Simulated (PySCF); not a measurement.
[The picture that belongs here is missing.]

CH$_{3}$FS$_{2}$Si, SMILES `[SiH3]F.S=C=S`. Non-covalent interaction surfaces between the fragments (reduced density gradient s = 0.5, coloured by sign(λ₂)ρ in a.u.). Fragment A: FH3Si (atoms 1–5); fragment B: CS2.

Level of theory: HF/def2-SVPD (PySCF), at a geometry from GFN2-xTB.

Question: Which interactions hold the two fragments together?

Answer: Bond critical points between the fragments: F2···C7, contact, 3.21 Å, ρ = 0.005 a.u.; H3···S6, contact, 3.57 Å, ρ = 0.004 a.u.; H4···S6, contact, 3.56 Å, ρ = 0.004 a.u. All are weak and appear green (van der Waals range).

Question: How strongly are they bound?

Answer: The counterpoise-corrected interaction energy of the frozen fragments is +1.1 kcal/mol without dispersion correction and −1.8 kcal/mol with D3(BJ).

Command: `OMP_NUM_THREADS=1 python input.py`. 12 s on 1 thread of Intel(R) Xeon(R) Processor @ 2.30GHz, on a shared host, peak memory 0.32 GiB
